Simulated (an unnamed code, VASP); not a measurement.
# What HSE06 cost for C25

The system is a supercell of composition C25 with a charge of −1 per cell. A run at the HSE06 level (25 atoms, 1×1×1 shifted k mesh) finished in 20 s in the unnamed code, on one NVIDIA H100 GPU and 4 threads of an AMD EPYC 7R13 (Zen 3).

Cell: 25 atoms, edges of 5.026, 5.026 and 7.539 Å, angles of 60°, 5.39 Å³ per atom. Single points with forces, populations and analysis of states, run with the unnamed code. Settings: a 1×1×1 shifted k mesh; spin-polarised; symmetry off.
- r²SCAN (plane waves to 500 eV with PAW): 9.4 s on 4 threads of an AMD EPYC 7R13 (Zen 3); gap 1.31 eV, largest force 0.704 eV/Å, net moment 1.00 μB
- HSE06 (plane waves to 420 eV with PAW): 20 s on one NVIDIA H100 GPU and 4 threads of an AMD EPYC 7R13 (Zen 3); largest force 0.601 eV/Å

No cost ratio is given, since the runs differ in hardware and settings. At one k point in this cell, the results of HSE06 may be off. The forces show that the atoms are well away from equilibrium.

The cell is the same as above. Single point with forces, stress and populations, computed with VASP 6.6.1. Settings: plane waves to 520 eV with PAW (C); a 1×1×1 shifted k mesh; spin-polarised; symmetry off. PBEsol result: largest force 0.062 eV/Å, net moment 1.00 μB.

The HSE06 run was launched with `dft run in.yaml --threads 4 --pin off --max-ram 42750MiB --runs-dir r --events-out ev --progress --plain --backend cuda --devices 0, --max-vram 37GiB`.

Times are wall-clock times, each measured once on a host shared with other jobs, which makes it rough. Other jobs may have used the GPU too. The unnamed code was a development build of December 2026, and later builds may differ in speed. With spin, its times can include a search for a lower state. Gaps lie between the cell's highest filled and lowest empty level on the k mesh. The 1×1×1 mesh is coarse, and a denser one would cost more. Results belong to these settings; their convergence is not shown here.
